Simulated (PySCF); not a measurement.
# How long does PBE0 take for C5H6F2?

C5H6F2 (SMILES C=CC=CC(F)F) has 13 atoms, and is taken here as neutral and with spin multiplicity 1. An NMR calculation at the PBE0/pcSseg-1 level (149 basis functions) finished in 15 s in PySCF, on 1 thread of an Arm Neoverse V2. Every run below took under a minute.

Neighbour distances: C–F 1.35 to 1.36 Å, C–C 1.33 to 1.50 Å, C–H 1.08 to 1.11 Å. NMR calculations, computed with PySCF 2.14.0 (with in-house routines). Settings: density fitting.
- PBE0 (pcSseg-1, 149 functions; also field gradients): 15 s on 1 thread of an Arm Neoverse V2; mean C shielding 52.9 ppm, mean H shielding 25.45 ppm, HOMO–LUMO gap 5.92 eV
- X3LYP (ANO-RCC-VDZP, 128 functions): 22 s on 1 thread of an Arm Neoverse V2; mean C shielding 57.7 ppm, mean H shielding 25.59 ppm, HOMO–LUMO gap 5.68 eV
- ωB97X-D (pcSseg-1, 149 functions; continuum solvent, acetonitrile; also field gradients): 27 s on 1 thread of an Arm Neoverse N1; mean C shielding 52.2 ppm, mean H shielding 25.35 ppm, HOMO–LUMO gap 9.44 eV

No ratio to PBE0/pcSseg-1 is drawn for X3LYP/ANO-RCC-VDZP or ωB97X-D/pcSseg-1, since the runs differ in hardware or settings.

Times are wall-clock times, each measured once on a shared host, where other jobs can slow it. Results belong to these settings; their convergence is not shown here.
